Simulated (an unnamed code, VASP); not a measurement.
How long does r²SCAN take for W5C5?

The system is a slab of composition W5C5. A relaxation of the atoms at the r²SCAN level (10 atoms, 12×12×1 k mesh) needed 3.7 min in the unnamed code, on 2 threads of an Intel Xeon at 2.1 GHz (Emerald Rapids).

Starting cell: 10 atoms, edges of 2.912, 2.912 and 27.763 Å, angles of 90°, 90° and 120°. Relaxation of the atoms, computed with the unnamed code. Further output: fields on a grid. Settings: plane waves to 500 eV with PAW; a 12×12×1 k mesh; no spin polarisation. r²SCAN took 3.7 min on 2 threads of an Intel Xeon at 2.1 GHz (Emerald Rapids). Result: no gap.

Another structure of this composition, at the start: 10 atoms, edges of 2.850, 5.058 and 19.841 Å, angles of 90°. Relaxation of the atoms, computed with VASP 6.6.1. Settings: plane waves to 520 eV with PAW (C, W_sv); a 14×8×1 k mesh; no spin polarisation; PBE. Result: no gap.

The r²SCAN run was launched with:
    dft run input.yaml --threads 2 --pin off --max-ram 5120MiB --backend cpu --events-out ev --progress --plain --runs-dir out

Each time is the wall time of a single run on a host shared with other jobs, which makes it rough. The times of the unnamed code are those of a development build of December 2026. The results hold for the settings shown, and need not be converged.
